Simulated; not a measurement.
# What HF and r²SCAN cost for InNHOClF

InNHOClF (SMILES [O][N][In]([F])<-[ClH]) has 6 atoms, and is taken here as neutral and with spin multiplicity 2. A run at the r²SCAN-D4/def2-SVP level (91 basis functions) took 2.0 s, on 2 threads of an Intel Xeon 6975P-C (Granite Rapids). Every run below took under ten seconds.

Neighbour distances include: In–Cl 2.88 Å, In–F 2.08 Å, In–N 2.53 Å, N–O 1.18 Å. Single points, computed with an electronic-structure code. Settings: unrestricted. Each one ran with 2 threads of an Intel Xeon 6975P-C (Granite Rapids).
- r²SCAN-D4 (def2-SVP, 91 functions; no search from other starts; core potential): 2.0 s; energy −880.32604 hartree
- HF (STO-3G, 52 functions): 4.8 s; energy −6363.52333 hartree

No cost ratio is given, since the runs differ in settings. ⟨S²⟩ of the unrestricted determinant reaches 1.35, against 0.75 for a pure spin state.

The r²SCAN-D4/def2-SVP run was launched with `dft run input.yaml --threads 2 --pin off --max-ram 4350MiB --events-out events.jsonl --progress --plain --runs-dir runs`.

Times are wall-clock times, each measured once on a shared host, where other jobs can slow it. The program was a development build of December 2026, and later builds may differ in speed. Unless noted, its times include a search for a lower state from other starts. The results hold for the settings shown, and need not be converged.
